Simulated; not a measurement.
# What PBE and r²SCAN cost for Si7P

The system is a crystal of composition Si7P. A run at the r²SCAN level (16 atoms, 6×6×6 k mesh) took 59 s, on 1 thread of an Intel Xeon Platinum 8488C (Sapphire Rapids). Every run below took under five minutes.

Cell: 16 atoms, space group R-3m, edges of 7.822 Å, angles of 58.2°, 20.26 Å³ per atom. Single points with forces and stress, computed with an electronic-structure code. Settings: a 6×6×6 k mesh; no spin polarisation. Each run used 1 thread of an Intel Xeon Platinum 8488C (Sapphire Rapids).

| Method | Basis | Gap (eV) | Pressure (GPa) | Largest force (eV/Å) | Wall time | Notes |
| --- | --- | --- | --- | --- | --- | --- |
| PBE | PAW, 420 eV | none | 0.0 | 0.002 | 2.6 min | also bands on a path, DOS, populations and fields on a grid |
| r²SCAN | PAW, 500 eV | none | −1.4 | 0.269 | 59 s |  |

No cost ratio is given, since the runs differ in settings.

The r²SCAN run was launched with `dft run input.yaml --threads 1 --pin off --max-ram 2560MiB --backend cpu --events-out ev --progress --plain --runs-dir out`.

Each time is the wall time of a single run on a shared host, where other jobs can slow it. The program was a development build of December 2026, and later builds may differ in speed. The results hold for the settings shown, and need not be converged.
